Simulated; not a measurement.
# The cost of calculations on AlNH2F2

AlNH2F2 has 6 atoms, and is taken here with a charge of +1 and with spin multiplicity 2. A run at the CCSD(T)/def2-TZVPP level (163 basis functions) took 75 s, on 4 threads of an Arm Neoverse V1. Every run below took under five minutes.

Neighbour distances: Al–F 1.64 Å, Al–N 1.75 Å, N–H 1.01 Å. Single points, computed with an electronic-structure code. Settings: unrestricted. Hardware for each run: 4 threads of an Arm Neoverse V1.

| Method | Basis | Energy (hartree) | Correlation energy (hartree) | Wall time | Notes |
| --- | --- | --- | --- | --- | --- |
| PBE-D4 | def2-TZVPP (163 functions) | −497.61025 | – | 3.0 s |  |
| r²SCAN-D4 | def2-TZVPP (163 functions) | −497.87116 | – | 6.0 s |  |
| B3LYP-D4 | def2-TZVPP (163 functions) | −498.03063 | – | 1.9 s |  |
| PBE0-D4 | def2-TZVPP (163 functions) | −497.63469 | – | 2.0 s |  |
| ωB97M-V | def2-TZVPP (163 functions) | −497.91984 | – | 6.0 s |  |
| B2PLYP | def2-TZVPP (163 functions) | −497.74757 | – | 3.0 s | 8 frozen orbitals |
| MP2 | def2-QZVPP (301 functions) | −497.22228 | −0.80237 | 7.5 s | 8 frozen orbitals |
| CCSD(T) | def2-TZVPP (163 functions) | −497.17077 | −0.77126 | 75 s | 8 frozen orbitals |

No ratio to PBE-D4/def2-TZVPP is drawn for the higher levels, because of different settings or searches for a lower state.

The CCSD(T)/def2-TZVPP run was launched with `dft run in.yaml --threads 4 --pin off --events-out ev --progress --plain --max-ram 10444MiB`.

Each time is the wall time of a single run on a host shared with other jobs, which makes it rough. The program was a development build of December 2026, and later builds may differ in speed. Unless noted, its times include a search for a lower state from other starts. The results hold for the settings shown, and need not be converged.
